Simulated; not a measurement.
# The cost of calculations on YCuTe2

The system is a crystal of composition YCuTe2. A run at the HSE06 level (4 atoms, 4×4×4 k mesh) took 27 s, on 4 threads of an Arm Neoverse V2. Every run below took under a minute.

Cell: 4 atoms, space group R-3m, edges of 7.194 Å, angles of 34.6°, 26.75 Å³ per atom. Single points with forces and stress, computed with an electronic-structure code. Settings: no spin polarisation.
- PBE (plane waves to 420 eV with PAW; 6×6×6 mesh; also fields on a grid): 2.2 s on 4 threads of an Arm Neoverse V2; gap 0.35 eV, pressure 0.3 GPa, largest force 0.092 eV/Å
- r²SCAN (plane waves to 500 eV with PAW; 6×6×6 mesh): 11 s on 2 threads of an Intel Xeon Platinum 8259CL (Cascade Lake); gap 0.64 eV, pressure 0.0 GPa, largest force 0.001 eV/Å
- HSE06 (plane waves to 420 eV with PAW; 4×4×4 mesh): 27 s on 4 threads of an Arm Neoverse V2; gap 1.17 eV, pressure 0.2 GPa, largest force 0.149 eV/Å

No ratio to PBE is drawn for r²SCAN or HSE06, since the runs differ in hardware or settings.

Starting cell: 4 atoms, space group R-3m, edges of 7.192 Å, angles of 34.6°, 26.82 Å³ per atom. Relaxations of cell and atoms, run with an electronic-structure code. Settings: a 6×6×6 k mesh; no spin polarisation. Hardware for each run: 2 threads of an Arm Neoverse V2.
- PBEsol (plane waves to 420 eV with PAW): 18 s; relaxed volume 25.38 Å³/atom, gap 0.16 eV
- r²SCAN (plane waves to 500 eV with PAW): 33 s; relaxed volume 26.75 Å³/atom, gap 0.64 eV

No ratio is drawn from the two times, since the runs differ in settings.

The HSE06 run was launched with `dft run input.yaml --threads 4 --pin off --max-ram 3686MiB --backend cpu --events-out ev --progress --plain --runs-dir out`.

Times are wall-clock times, each measured once on a shared host, where other jobs can slow it. The times of the program are those of a development build of December 2026. Gaps are read on the k mesh, which can miss the band edges. Results belong to these settings; their convergence is not shown here.
